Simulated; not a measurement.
# How long does HSE06 take for Hf31O63Cl?

The system is a supercell of composition Hf31O63Cl with a charge of −1 per cell. A run at the HSE06 level (95 atoms, 1×1×1 k mesh) finished in 2.4 min, on one NVIDIA H100 GPU and 4 threads of an AMD EPYC 7R13 (Zen 3), building on an earlier run. Every run below took under five minutes.

Cell: 95 atoms, edges of 10.323, 10.425 and 10.705 Å, angles of 90°, 99.7° and 90°, 11.96 Å³ per atom. Single points with forces, run with an electronic-structure code. Settings: a 1×1×1 k mesh; spin-polarised; total moment held. Each one ran with one NVIDIA H100 GPU and 4 threads of an AMD EPYC 7R13 (Zen 3).
- PBE (plane waves to 420 eV with PAW (an earlier set); started from an earlier run): 3.2 s; gap 0.37 eV, largest force 0.031 eV/Å, net moment 2.00 μB
- r²SCAN (plane waves to 500 eV with PAW (an earlier set)): 6.3 s; gap 0.75 eV, largest force 0.499 eV/Å, net moment 2.00 μB
- HSE06 (plane waves to 420 eV with PAW (an earlier set); started from an earlier run; also populations, field gradients and analysis of states): 2.4 min; gap 1.87 eV, largest force 0.986 eV/Å, net moment 2.00 μB

No ratio to PBE is drawn for r²SCAN or HSE06, since the runs differ in settings. From PBE to HSE06 the gap goes from 0.37 to 1.87 eV.

Each time is the wall time of a single run on a shared host, where other jobs can slow it. Other jobs may have used the GPU too. The program was a development build of December 2026, and later builds may differ in speed. With spin, its times can include a search for a lower state. Gaps lie between the cell's highest filled and lowest empty level on the k mesh. The results hold for the settings shown, and need not be converged.
